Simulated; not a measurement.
CH7AlBeSi: results and run times by method

CH7AlBeSi (SMILES [BeH2-][Al+][CH2][SiH3]) has 11 atoms, and is taken here as neutral and with spin multiplicity 1. A run at the r²SCAN-D4/def2-SVP level (94 basis functions) took 1.8 s, on 2 threads of an Arm Neoverse V1. Every run below took under ten seconds.

Neighbour distances include: Si–C 1.91 Å, Al–C 2.01 Å, Be–Al 2.29 Å, Si–H 1.47 Å. Single points, computed with an electronic-structure code. Hardware for each run: 2 threads of an Arm Neoverse V1.

Method     Basis                    Energy (hartree)  Wall time  Notes
r²SCAN-D4  def2-SVP (94 functions)  −588.60288        1.8 s      no search from other starts
HF         STO-3G (35 functions)    −580.52960        0.14 s

No cost ratio is given, since the runs differ in settings.

The r²SCAN-D4/def2-SVP run was launched with:
    dft run input.yaml --threads 2 --pin off --max-ram 4350MiB --events-out events.jsonl --progress --plain --runs-dir runs

Times are wall-clock times, each measured once on a host shared with other jobs, which makes it rough. The program was a development build of December 2026, and later builds may differ in speed. Unless noted, its times include a search for a lower state from other starts. The results hold for the settings shown, and need not be converged.
